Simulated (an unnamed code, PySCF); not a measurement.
# C2H2N2: PBE and PBE0

C2H2N2 (SMILES C#C.N#N) has 6 atoms, and is taken here as neutral and with spin multiplicity 1. An NMR calculation at the PBE0/pcSseg-2 level (172 basis functions) finished in 21 s in PySCF, on 1 thread of an Arm Neoverse N1.

Neighbour distances: N–N 1.09 Å, C–C 1.20 Å, C–H 1.06 Å. No bond of normal length joins C2H2 and N2, which come within 3.32 Å. NMR calculation with field gradients, run with PySCF 2.14.0 (with in-house routines). Settings: pcSseg-2 (172 functions); density fitting. PBE0 took 21 s on 1 thread of an Arm Neoverse N1. Result: mean C shielding 108.0 ppm, mean H shielding 30.22 ppm, HOMO–LUMO gap 8.03 eV.

Neighbour distances at the start: N–N 1.10 Å, C–C 1.19 Å, C–H 1.05 Å. No bond of normal length joins C2H2 and N2, which come within 2.23 Å. Geometry optimisation, computed with the unnamed code. Settings: def2-SVP (66 functions); no search from other starts; PBE-D4. Result: energy −186.48790 hartree, dipole 0.37 D.

Each time is the wall time of a single run on a host shared with other jobs, which makes it rough. The unnamed code was a development build of December 2026. The results hold for the settings shown, and need not be converged.
